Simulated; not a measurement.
# Timings for C4H5BrCl2: r²SCAN and PBE0

C4H5BrCl2 (SMILES ClC=C(CCl)CBr) has 12 atoms, and is taken here as neutral and with spin multiplicity 3, which need not be its ground state. A run at the PBE0/def2-SVPD level (215 basis functions) took 13 s, on 4 threads of an Arm Neoverse V2. Every run below took under a minute.

Neighbour distances: C–Br 1.98 Å, C–Cl 1.73 to 1.82 Å, C–C 1.35 to 1.49 Å, C–H 1.09 to 1.10 Å. Single point, computed with an electronic-structure code. Settings: def2-SVPD (215 functions); unrestricted. PBE0 took 13 s on 4 threads of an Arm Neoverse V2. Result: energy −3648.36930 hartree.

Another geometry was used too. Neighbour distances: C–Br 1.97 Å, C–Cl 1.71 to 1.80 Å, C–C 1.33 to 1.49 Å, C–H 1.08 to 1.09 Å. Single point, computed with an electronic-structure code. Settings: def2-SVP (149 functions); unrestricted; no search from other starts. r²SCAN-D4 took 4.8 s on 4 threads of an Arm Neoverse V2. Result: energy −3648.97077 hartree.

The PBE0/def2-SVPD run was launched with `dft run input.yaml --threads 4 --pin off --max-ram 7830MiB --events-out events.jsonl --progress --plain --runs-dir runs`.

Each time is the wall time of a single run on a host shared with other jobs, which makes it rough. The times of the program are those of a development build of December 2026. Unless noted, its times include a search for a lower state from other starts. Results belong to these settings; their convergence is not shown here.
